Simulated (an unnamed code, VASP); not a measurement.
# How long does r²SCAN take for Lu2Pd2Pb?

The system is a crystal of composition Lu2Pd2Pb. A relaxation of cell and atoms at the r²SCAN level (10 atoms, 4×4×9 k mesh) finished in 6.3 min in the unnamed code, on 2 threads of an Arm Neoverse V2, building on an earlier run.

Starting cell: 10 atoms, space group P4/mbm, edges of 7.735, 7.735 and 3.579 Å, angles of 90°, 21.41 Å³ per atom. Relaxation of cell and atoms, run with the unnamed code. Further output: DOS, Bader charges, populations and fields on a grid. Settings: plane waves to 500 eV with PAW; a 4×4×9 k mesh; no spin polarisation; started from an earlier run. r²SCAN took 6.3 min on 2 threads of an Arm Neoverse V2. Result: relaxed volume 21.31 Å³/atom, no gap.

Another cell: 10 atoms, space group P4/mbm, edges of 7.582, 7.582 and 3.496 Å, angles of 90°, 20.09 Å³ per atom. Single point with forces and stress, computed with VASP 6.6.1. Settings: plane waves to 600 eV with PAW (Lu, Pb_d, Pd); a 4×4×9 k mesh; no spin polarisation; LDA. Result: no gap, pressure 0.6 GPa, largest force 0.010 eV/Å.

The r²SCAN run was launched with `dft run input.yaml --threads 2 --pin off --max-ram 2560MiB --backend cpu --events-out ev --progress --plain --runs-dir out`.

Times are wall-clock times, each measured once on a host shared with other jobs, which makes it rough. The times of the unnamed code are those of a development build of December 2026. The results hold for the settings shown, and need not be converged.
